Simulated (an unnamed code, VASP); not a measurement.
# How long does r²SCAN take for CsHO?

The system is a crystal of composition CsHO. A relaxation of cell and atoms at the r²SCAN+rVV10 level (6 atoms, 8×8×4 k mesh) needed 68 s in the unnamed code, on 2 threads of an Arm Neoverse V2.

Starting cell: 6 atoms, space group P4/nmm, edges of 3.377, 3.377 and 8.104 Å, angles of 90°, 15.40 Å³ per atom. Relaxation of cell and atoms, run with the unnamed code. Settings: plane waves to 500 eV with PAW; an 8×8×4 k mesh; no spin polarisation. r²SCAN+rVV10 took 68 s on 2 threads of an Arm Neoverse V2. Result: relaxed volume 15.04 Å³/atom, gap 0.83 eV.

The cell is the same as at the start above. Single point with forces and stress, run with VASP 6.6.1. Settings: plane waves to 600 eV with PAW (Cs_sv, H, O); a 6×6×4 k mesh; no spin polarisation; PBEsol. Result: gap 0.64 eV, pressure 0.4 GPa, largest force 0.074 eV/Å.

The r²SCAN+rVV10 run was launched with `dft run input.yaml --threads 2 --pin off --max-ram 2211MiB --backend cpu --events-out ev --progress --plain --runs-dir out`.

Each time is the wall time of a single run on a shared host, where other jobs can slow it. The unnamed code was a development build of December 2026, and later builds may differ in speed. Gaps are read on the k mesh, which can miss the band edges. The results hold for the settings shown, and need not be converged.
